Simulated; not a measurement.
CH3AlClSb at 2 levels of theory: results, times and hardware

CH3AlClSb has 7 atoms, and is taken here as neutral and with spin multiplicity 1. A geometry optimisation at the PBE0-D4/def2-SVPD level (127 basis functions) took 1.8 min, on 1 thread of an Intel Xeon at 2.5 GHz (Skylake/Cascade Lake).

Neighbour distances at the start include: Sb–Cl 2.68 Å, Al–Sb 2.64 Å, C–Sb 2.27 Å, Al–Cl 2.33 Å. Geometry optimisations, run with an electronic-structure code. Settings: def2-SVPD (127 functions); core potential. Each one ran with 1 thread of an Intel Xeon at 2.5 GHz (Skylake/Cascade Lake).

Method   Energy (hartree)  Dipole (D)  Wall time
PBE-D4   −982.19763        1.43        53 s
PBE0-D4  −982.27355        1.47        1.8 min

No ratio is drawn from the two times, because of possibly different numbers of steps.

The PBE0-D4 run was launched with:
    dft run input.yaml --threads 1 --pin off --max-ram 2560MiB --backend cpu --events-out ev --progress --plain --runs-dir out

Times are wall-clock times, each measured once on a host shared with other jobs, which makes it rough. The times of the program are those of a development build of December 2026. Unless noted, its times include a search for a lower state from other starts. Results belong to these settings; their convergence is not shown here.
